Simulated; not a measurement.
How long does CCSD(T) take for C4H4FN3?

C4H4FN3 (SMILES C=C(F)c1nc[nH]n1) has 12 atoms, and is taken here as neutral and with spin multiplicity 1. A run at the CCSD(T)/def2-SVP level (132 basis functions) took 25 s, on 4 threads of an Arm Neoverse V1.

Neighbour distances include: C–F 1.34 Å, N–N 1.35 Å, C–N 1.32 to 1.37 Å, C–C 1.34 to 1.47 Å. Single points, computed with an electronic-structure code. Each one ran with 4 threads of an Arm Neoverse V1.

Method   Basis                       Energy (hartree)  Correlation energy (hartree)  Wall time  Notes
MP2      def2-TZVPP (304 functions)  −418.17127        −1.47408                      8.4 s      8 frozen orbitals
CCSD(T)  def2-SVP (132 functions)    −417.47854        −1.26740                      25 s       8 frozen orbitals

No cost ratio is given, since the runs differ in settings.

Another geometry was used too. Neighbour distances include: C–F 1.35 Å, N–N 1.33 Å, C–N 1.30 to 1.36 Å, C–C 1.33 to 1.45 Å. Single point, run with an electronic-structure code. Settings: def2-SVP (132 functions); no search from other starts. r²SCAN-D4 took 1.5 s on 4 threads of an Arm Neoverse V1. Result: energy −418.36139 hartree.

The CCSD(T)/def2-SVP run was launched with:
    dft run input.yaml --threads 4 --pin off --max-ram 7830MiB --events-out events.jsonl --progress --plain --runs-dir runs

Times are wall-clock times, each measured once on a shared host, where other jobs can slow it. The program was a development build of December 2026, and later builds may differ in speed. Unless noted, its times include a search for a lower state from other starts. The results hold for the settings shown, and need not be converged.
